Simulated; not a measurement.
# How long does PBE0 take for CH2AlFSe?

CH2AlFSe (SMILES F[C]([AlH2])=[Se]) has 6 atoms, and is taken here as neutral and with spin multiplicity 1. A geometry optimisation at the PBE0-D4/def2-TZVP level (159 basis functions) finished in 1.7 min, on 2 threads of an Arm Neoverse V2. Every run below took under five minutes.

Neighbour distances at the start: C–Se 1.78 Å, Al–C 2.00 Å, C–F 1.35 Å, Al–H 1.59 to 1.60 Å. Geometry optimisations, computed with an electronic-structure code.
- PBE-D4 (def2-SVP, 88 functions): 95 s on 1 thread of an Intel Xeon Platinum 8259CL (Cascade Lake); energy −2781.98319 hartree, dipole 0.65 D
- PBE0-D4 (def2-TZVP, 159 functions): 1.7 min on 2 threads of an Arm Neoverse V2; energy −2782.62212 hartree, dipole 0.50 D

No ratio is drawn from the two times, since the runs differ in hardware and settings.

The PBE0-D4/def2-TZVP run was launched with `dft run in.yaml --threads 2 --pin off --events-out ev --progress --plain --max-ram 4352MiB`.

Each time is the wall time of a single run on a host shared with other jobs, which makes it rough. The times of the program are those of a development build of December 2026. Unless noted, its times include a search for a lower state from other starts. The results hold for the settings shown, and need not be converged.
